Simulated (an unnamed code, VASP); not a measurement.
# How long does PBE0 take for CrB4?

The system is a crystal of composition CrB4. A run at the PBE0 level (5 atoms, 5×5×5 k mesh) took 36 min in VASP, with 4 MPI ranks on an AMD EPYC 7R13 (Zen 3).

Starting cell: 5 atoms, space group Immm, edges of 3.901 Å, angles of 136.8°, 105° and 90.7°, 7.48 Å³ per atom. Relaxations of cell and atoms, run with the unnamed code. Settings: no spin polarisation.

| Method | Basis | k mesh | Relaxed volume (Å³/atom) | Gap (eV) |
| --- | --- | --- | --- | --- |
| PBE | PAW, 420 eV | 16×16×16 | 7.42 | none |
| r²SCAN | PAW, 500 eV | 14×14×14 | 7.36 | none |

Another cell: 5 atoms, space group Immm, edges of 3.863 Å, angles of 105°, 90.7° and 136.8°, 7.26 Å³ per atom. Single point with forces, stress, populations and fields on a grid, run with VASP 6.6.1. Settings: plane waves to 420 eV with PAW (B, Cr_pv); a 5×5×5 k mesh; spin-polarised. PBE0 took 36 min with 4 MPI ranks on an AMD EPYC 7R13 (Zen 3). Result: gap 1.07 eV, pressure 2.9 GPa, largest force 3.086 eV/Å.

The forces show that the atoms are well away from equilibrium. The time of PBE0 includes a first step with PBE, which took 22 s.

Each step of the PBE0 run was launched with `mpirun -np 4 vasp_std > vasp.out`.

Each time is the wall time of a single run on a host shared with other jobs, which makes it rough. The unnamed code was a development build of December 2026. Gaps are read on the k mesh, which can miss the band edges. Some runs may not have reached the lowest state. Results belong to these settings; their convergence is not shown here.
